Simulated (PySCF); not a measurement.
How long does PBE0 take for C7H8FNO?

C7H8FNO (SMILES CCC=C(F)OC=CC#N) has 18 atoms, and is taken here as neutral and with spin multiplicity 1. A run at the PBE0/def2-SVP level (180 basis functions) took 25 s in PySCF, on 1 thread of an Intel Xeon at 2.7 GHz. Every run below took under a minute.

Neighbour distances include: C–F 1.35 Å, C–O 1.35 Å, C–N 1.15 Å, C–C 1.33 to 1.52 Å. Single point, computed with PySCF 2.14.0 (with in-house routines). Settings: def2-SVP (180 functions); density fitting. PBE0 took 25 s on 1 thread of an Intel Xeon at 2.7 GHz. Result: energy −500.37322 hartree, HOMO–LUMO gap 5.57 eV, dipole 4.49 D.

The geometry is the same as above. NMR calculation, run with PySCF 2.14.0 (with in-house routines). Settings: 6-31G* (156 functions); density fitting. KT3 took 57 s on 1 thread of an Intel Xeon at 2.7 GHz. Result: mean C shielding 114.5 ppm, mean H shielding 29.56 ppm, HOMO–LUMO gap 3.67 eV.

Times are wall-clock times, each measured once on a shared host, where other jobs can slow it. The results hold for the settings shown, and need not be converged.
